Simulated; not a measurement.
C18 at 3 levels of theory: results, times and hardware

The system is a slab of composition C18. A run at the HSE06 level (18 atoms, 8×6×1 k mesh) finished in 84 s, on 4 threads of an Intel Xeon Platinum 8259CL (Cascade Lake). Every run below took under five minutes.

Cell: 18 atoms, edges of 2.526, 3.572 and 24.102 Å, angles of 90°. Single points with fields on a grid, run with an electronic-structure code. Settings: plane waves to 420 eV with PAW (an earlier set); no spin polarisation. Each one ran with 4 threads of an Intel Xeon Platinum 8259CL (Cascade Lake).

Method  k mesh   Gap (eV)  Largest force (eV/Å)  Wall time  Notes
PBE     16×12×1  none      0.030                 24 s       also forces
HSE06   8×6×1    0.39      –                     84 s

No cost ratio is given, since the runs differ in settings.

Another structure of this composition, at the start: 18 atoms, edges of 2.516, 3.558 and 24.063 Å, angles of 90°. Relaxation of the atoms, run with an electronic-structure code. Settings: plane waves to 500 eV with PAW (an earlier set); a 9×7×1 k mesh; no spin polarisation. r²SCAN+rVV10 took 70 s on 4 threads of an Intel Xeon 6975P-C (Granite Rapids). Result: gap 0.20 eV.

The HSE06 run was launched with:
    dft run input.yaml --threads 4 --pin off --max-ram 10240MiB --backend cpu --events-out ev --progress --plain --runs-dir out

Each time is the wall time of a single run on a shared host, where other jobs can slow it. The times of the program are those of a development build of December 2026. Gaps lie between the cell's highest filled and lowest empty level on the k mesh. The results hold for the settings shown, and need not be converged.
